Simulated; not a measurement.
CH3AlOTe at 2 levels of theory: results, times and hardware

CH3AlOTe has 7 atoms, and is taken here as neutral and with spin multiplicity 1. A run at the r²SCAN-D4/def2-SVP level (87 basis functions) finished in 2.9 s, on 1 thread of an Arm Neoverse V1. Every run below took under ten seconds.

Neighbour distances include: Al–Te 2.54 Å, C–Te 2.20 Å, Al–O 1.69 Å, Al–C 2.45 Å. Single points, run with an electronic-structure code. Each run used 1 thread of an Arm Neoverse V1.

Method     Basis                    Energy (hartree)  Wall time  Notes
r²SCAN-D4  def2-SVP (87 functions)  −625.47812        2.9 s      no search from other starts; core potential
HF         STO-3G (49 functions)    −6899.21145       1.2 s

No cost ratio is given, since the runs differ in settings.

The r²SCAN-D4/def2-SVP run was launched with:
    dft run input.yaml --threads 1 --pin off --max-ram 2610MiB --events-out events.jsonl --progress --plain --runs-dir runs

Times are wall-clock times, each measured once on a shared host, where other jobs can slow it. The times of the program are those of a development build of December 2026. Unless noted, its times include a search for a lower state from other starts. The results hold for the settings shown, and need not be converged.
